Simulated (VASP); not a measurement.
The cost of calculations on PbC

The system is a crystal of composition PbC. A run at the r²SCAN level (4 atoms, 8×8×14 k mesh) took 33 min in VASP, with 1 MPI rank on an AMD EPYC (Zen 5).

Cell: 4 atoms, space group Cmcm, edges of 8.297, 8.297 and 2.740 Å, angles of 90°, 90° and 149.3°, 24.09 Å³ per atom. Single points with forces and stress, run with VASP 6.6.1. Settings: an 8×8×14 k mesh; no spin polarisation.

Method  Basis                  Gap (eV)  Pressure (GPa)  Largest force (eV/Å)  Wall time  Hardware
PBE     PAW (C, Pb_d), 600 eV  none      −0.1            0.001                 9.9 min    1 MPI rank, Intel Xeon
r²SCAN  PAW (C, Pb_d), 660 eV  none      −1.9            0.060                 33 min     1 MPI rank, AMD EPYC (Zen 5)

No ratio is drawn from the two times, since the runs differ in hardware and settings. The time of r²SCAN includes a first step with PBE, which took 9.8 min.

Each step of the r²SCAN run was launched with:
    mpirun -np 1 vasp_std > vasp.out

Each time is the wall time of a single run on a shared host, where other jobs can slow it. The results hold for the settings shown, and need not be converged.
